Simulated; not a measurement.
# How long does CCSD(T) take for CH5BrGe?

CH5BrGe (SMILES [CH3][GeH2][Br]) has 8 atoms, and is taken here as neutral and with spin multiplicity 1. A run at the CCSD(T)/def2-TZVPP level (197 basis functions) needed 80 s, on 4 threads of an Arm Neoverse V2. Every run below took under five minutes.

Neighbour distances: Ge–Br 2.32 Å, Ge–C 1.94 Å, Ge–H 1.54 Å, C–H 1.09 Å. Single points, run with an electronic-structure code. Each one ran with 4 threads of an Arm Neoverse V2.

| Method | Basis | Energy (hartree) | Correlation energy (hartree) | HOMO–LUMO gap (eV) | Dipole (D) | Wall time | Notes |
| --- | --- | --- | --- | --- | --- | --- | --- |
| LDA | def2-TZVPP (197 functions) | −4685.20824 | – | 5.49 | – | 0.85 s |  |
| BLYP-D4 | def2-TZVPP (197 functions) | −4692.39406 | – | 5.54 | – | 1.5 s |  |
| B97M-V | def2-TZVPP (197 functions) | −4691.48826 | – | 6.39 | – | 6.5 s |  |
| r²SCAN-D4 | def2-TZVPP (197 functions) | −4692.28696 | – | 6.26 | 2.47 | 3.6 s | also forces |
| BHLYP-D4 | def2-TZVPP (197 functions) | −4692.28863 | – | 9.86 | – | 2.5 s |  |
| HSE06-D4 | def2-TZVPP (197 functions) | −4691.73098 | – | 7.04 | – | 2.6 s |  |
| PBE0-D4 | def2-TZVPP (197 functions) | −4691.72922 | – | 7.81 | – | 2.3 s |  |
| PBE-QIDH | def2-TZVPP (197 functions) | −4691.08607 | – | – | – | 3.7 s | 19 frozen orbitals |
| MP2 | def2-QZVPP (385 functions) | −4690.03290 | −1.30867 | – | – | 16 s | 19 frozen orbitals |
| RPA@PBE | def2-TZVPP (197 functions) | −4689.71623 | −1.13766 | – | – | 3.2 s | 19 frozen orbitals |
| CCSD(T) | def2-TZVPP (197 functions) | −4689.39923 | −0.76833 | – | – | 80 s | 19 frozen orbitals |

On like hardware and at like settings, PBE-QIDH/def2-TZVPP took about 2.5 times as long as BLYP-D4/def2-TZVPP, RPA@PBE/def2-TZVPP about 2.1 times and CCSD(T)/def2-TZVPP about 53 times. No ratio to BLYP-D4/def2-TZVPP is drawn for r²SCAN-D4/def2-TZVPP or MP2/def2-QZVPP, since the runs differ in settings.

The CCSD(T)/def2-TZVPP run was launched with `dft run in.yaml --threads 4 --pin off --events-out ev --progress --plain --max-ram 10444MiB`.

Times are wall-clock times, each measured once on a shared host, where other jobs can slow it. The times of the program are those of a development build of December 2026. Unless noted, its times include a search for a lower state from other starts. The results hold for the settings shown, and need not be converged.
